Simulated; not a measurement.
# Timings for GeSi2F: HF and r²SCAN

GeSi2F (SMILES F[Si]=[Ge]=[Si]) has 4 atoms, and is taken here as neutral and with spin multiplicity 2. A run at the r²SCAN-D4/def2-SVP level (82 basis functions) needed 6.3 s, on 1 thread of an Intel Xeon at 2.7 GHz. Every run below took under ten seconds.

Neighbour distances: Ge–Si 2.30 to 2.40 Å, Si–F 1.70 Å. Single points, computed with an electronic-structure code. Settings: unrestricted. Each run used 1 thread of an Intel Xeon at 2.7 GHz.
- r²SCAN-D4 (def2-SVP, 82 functions; no search from other starts): 6.3 s; energy −2755.15096 hartree
- HF (STO-3G, 41 functions): 6.6 s; energy −2720.84124 hartree

No ratio is drawn from the two times, since the runs differ in settings. ⟨S²⟩ of the unrestricted determinant reaches 1.26, against 0.75 for a pure spin state.

The r²SCAN-D4/def2-SVP run was launched with `dft run input.yaml --threads 1 --pin off --max-ram 2610MiB --events-out events.jsonl --progress --plain --runs-dir runs`.

Each time is the wall time of a single run on a host shared with other jobs, which makes it rough. The program was a development build of December 2026, and later builds may differ in speed. Unless noted, its times include a search for a lower state from other starts. The results hold for the settings shown, and need not be converged.
